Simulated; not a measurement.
# Timings for Li2BiS2: PBE and r²SCAN

The system is a crystal of composition Li2BiS2. A run at the r²SCAN level (5 atoms, 8×8×8 k mesh) took 40 s, on 2 threads of an Intel Xeon at 2.7 GHz.

Cell: 5 atoms, space group Imm2, edges of 4.015, 4.075 and 7.286 Å, angles of 106.2°, 106° and 90°, 21.93 Å³ per atom. Single points with forces, stress, Bader charges and fields on a grid, run with an electronic-structure code. Settings: plane waves to 500 eV with PAW; an 8×8×8 k mesh; no spin polarisation. Hardware for each run: 2 threads of an Intel Xeon at 2.7 GHz.

| Method | Gap (eV) | Pressure (GPa) | Largest force (eV/Å) | Wall time |
| --- | --- | --- | --- | --- |
| PBE | none | 0.1 | 0.091 | 39 s |
| r²SCAN | none | −0.6 | 0.058 | 40 s |

No cost ratio is given, since the runs differ in settings.

The r²SCAN run was launched with `dft run input.yaml --threads 2 --pin off --max-ram 4096MiB --backend cpu --events-out ev --progress --plain --runs-dir out`.

Each time is the wall time of a single run on a host shared with other jobs, which makes it rough. The program was a development build of December 2026, and later builds may differ in speed. Results belong to these settings; their convergence is not shown here.
